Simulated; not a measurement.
# CB2O at 3 levels of theory: results, times and hardware

CB2O (SMILES [C+]#[B-]B=O) has 4 atoms, and is taken here as neutral and with spin multiplicity 1. A run at the PBE0/def2-TZVPD level (151 basis functions) needed 13 s, on 1 thread of an Intel Xeon 6975P-C (Granite Rapids).

Neighbour distances: B–O 1.19 Å, B–C 1.30 Å, B–B 1.58 Å. Single points, computed with an electronic-structure code. Each run used 1 thread of an Intel Xeon 6975P-C (Granite Rapids).

| Method | Basis | Energy (hartree) | Wall time | Notes |
| --- | --- | --- | --- | --- |
| r²SCAN-D4 | def2-SVP (56 functions) | −162.56023 | 0.72 s | no search from other starts |
| HF | STO-3G (20 functions) | −159.74206 | 0.12 s |  |

No ratio is drawn from the two times, since the runs differ in settings.

Another geometry was used too. Neighbour distances: B–O 1.20 Å, B–C 1.45 Å, B–B 1.64 Å. Single point, run with an electronic-structure code. Settings: def2-TZVPD (151 functions). PBE0 took 13 s on 1 thread of an Intel Xeon 6975P-C (Granite Rapids). Result: energy −162.66981 hartree.

The PBE0/def2-TZVPD run was launched with `dft run input.yaml --threads 1 --pin off --max-ram 2610MiB --events-out events.jsonl --progress --plain --runs-dir runs`.

Each time is the wall time of a single run on a host shared with other jobs, which makes it rough. The program was a development build of December 2026, and later builds may differ in speed. Unless noted, its times include a search for a lower state from other starts. Results belong to these settings; their convergence is not shown here.
